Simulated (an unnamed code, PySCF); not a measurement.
# The cost of calculations on C3H4N2O3S

C3H4N2O3S (SMILES CS(=O)(=O)c1ncon1) has 13 atoms, and is taken here as neutral and with spin multiplicity 1. An NMR calculation at the PBE0/pcSseg-1 level (180 basis functions) finished in 24 s in PySCF, on 1 thread of an Arm Neoverse V2.

Neighbour distances include: S–O 1.43 Å, C–S 1.80 Å, N–O 1.35 Å, C–O 1.33 Å. NMR calculations with fields on a grid, computed with PySCF 2.14.0 (with in-house routines). Settings: pcSseg-1 (180 functions); density fitting. Each run used 1 thread of an Arm Neoverse V2.

| Method | Mean C shielding (ppm) | Mean H shielding (ppm) | HOMO–LUMO gap (eV) | Wall time | Notes |
| --- | --- | --- | --- | --- | --- |
| OPBE | 63.3 | 27.00 | 4.85 | 33 s |  |
| PBE0 | 54.1 | 27.00 | 7.20 | 24 s | also field gradients |

No cost ratio is given, since the runs differ in settings.

Neighbour distances include: S–O 1.43 Å, C–S 1.80 Å, N–O 1.35 Å, C–O 1.33 Å. Single point, run with the unnamed code. Settings: def2-SVP (150 functions); no search from other starts. r²SCAN-D4 result: energy −849.23625 hartree.

The r²SCAN-D4/def2-SVP run was launched with `dft run input.yaml --threads 4 --pin off --max-ram 7830MiB --events-out events.jsonl --progress --plain --runs-dir runs`.

Times are wall-clock times, each measured once on a host shared with other jobs, which makes it rough. The unnamed code was a development build of December 2026. The results hold for the settings shown, and need not be converged.
